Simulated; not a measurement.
# How long does HSE06 take for Li32Te15Se?

The system is a periodic cell of composition Li32Te15Se. A run at the HSE06 level (96 atoms, 1×1×1 k mesh) took 39 s, on one NVIDIA GB200 GPU and 8 threads of an Arm Neoverse V2. Every run below took under a minute.

Cell: 96 atoms, edges of 12.824 Å, angles of 90°, 21.97 Å³ per atom. Single point with forces, populations and analysis of states, run with an electronic-structure code. Settings: plane waves to 420 eV with PAW; a 1×1×1 k mesh; no spin polarisation. HSE06 took 39 s on one NVIDIA GB200 GPU and 8 threads of an Arm Neoverse V2. Result: gap 3.15 eV, largest force 0.024 eV/Å.

Starting cell: 96 atoms, edges of 12.824 Å, angles of 90°, 21.97 Å³ per atom. Its atoms' positions may differ from those above. Relaxation of the atoms and part of the cell, computed with an electronic-structure code. Further output: populations. Settings: plane waves to 420 eV with PAW; a 1×1×1 shifted k mesh; no spin polarisation; symmetry off. PBEsol took 6.4 s on one NVIDIA GB200 GPU and 8 threads of an Arm Neoverse V2. Result: gap 2.87 eV.

The HSE06 run was launched with `dft run in.yaml --threads 8 --pin off --max-ram 118750MiB --runs-dir r --events-out ev --progress --plain --backend cuda --devices 0, --max-vram 170GiB`.

Each time is the wall time of a single run on a host shared with other jobs, which makes it rough. Other jobs may have used the GPU too. The times of the program are those of a development build of December 2026. Gaps are read on the k mesh, which can miss the band edges. The results hold for the settings shown, and need not be converged.
